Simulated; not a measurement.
LaGa11O18 at 2 levels of theory: results, times and hardware

The system is a supercell of composition LaGa11O18 with a charge of −1 per cell. A run at the PBE0 level (30 atoms, 1×1×1 shifted k mesh) needed 15 s, on one NVIDIA H100 GPU and 2 threads of an AMD EPYC 7R13 (Zen 3), building on an earlier run. Every run below took under a minute.

Cell: 30 atoms, edges of 9.250, 5.877 and 6.416 Å, angles of 103.3°, 103.9° and 90°, 10.96 Å³ per atom. Single points with forces, run with an electronic-structure code. Settings: plane waves to 420 eV with PAW (an earlier set); a 1×1×1 shifted k mesh; spin-polarised; total moment held. Each run used one NVIDIA H100 GPU and 2 threads of an AMD EPYC 7R13 (Zen 3).

Method  Gap (eV)  Largest force (eV/Å)  Net moment (μB)  Wall time  Notes
PBE     0.11      8.718                 1.00             3.2 s
PBE0    1.36      9.309                 1.00             15 s       started from an earlier run

No cost ratio is given, since the runs differ in settings. The gap is 1.25 eV wider with PBE0 than with PBE. At one k point in this cell, the results of PBE0 may be off. The forces show that the atoms are well away from equilibrium.

Times are wall-clock times, each measured once on a shared host, where other jobs can slow it. Other jobs may have used the GPU too. The program was a development build of December 2026, and later builds may differ in speed. With spin, its times can include a search for a lower state. Gaps lie between the cell's highest filled and lowest empty level on the k mesh. The 1×1×1 mesh is coarse, and a denser one would cost more. Results belong to these settings; their convergence is not shown here.
